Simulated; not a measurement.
# Cu31I33: results and run times by method

The system is a supercell of composition Cu31I33 with a charge of +2 per cell. A run at the HSE06 level (64 atoms, 1×1×1 shifted k mesh) finished in 2.1 min, on one NVIDIA GB200 GPU and 8 threads of an Arm Neoverse V2. Every run below took under five minutes.

Cell: 64 atoms, edges of 11.882 Å, angles of 90°, 26.21 Å³ per atom. Single point with forces, populations and analysis of states, computed with an electronic-structure code. Settings: plane waves to 420 eV with PAW; a 1×1×1 shifted k mesh; no spin polarisation; symmetry off. HSE06 took 2.1 min on one NVIDIA GB200 GPU and 8 threads of an Arm Neoverse V2. Result: largest force 0.303 eV/Å.

At one k point in this cell, the results of HSE06 may be off.

Starting cell: 64 atoms, edges of 11.882 Å, angles of 90°, 26.21 Å³ per atom. Its atoms' positions may differ from those above. Relaxation of the atoms, run with an electronic-structure code. Further output: populations. Settings: plane waves to 420 eV with PAW; a 1×1×1 shifted k mesh; no spin polarisation; symmetry off. PBEsol took 15 s on one NVIDIA GB200 GPU and 8 threads of an Arm Neoverse V2. Result: gap 0.01 eV.

The HSE06 run was launched with `dft run in.yaml --threads 8 --pin off --max-ram 118750MiB --runs-dir r --events-out ev --progress --plain --backend cuda --devices 0, --max-vram 170GiB`.

Each time is the wall time of a single run on a host shared with other jobs, which makes it rough. Other jobs may have used the GPU too. The times of the program are those of a development build of December 2026. Gaps lie between the cell's highest filled and lowest empty level on the k mesh. Results belong to these settings; their convergence is not shown here.
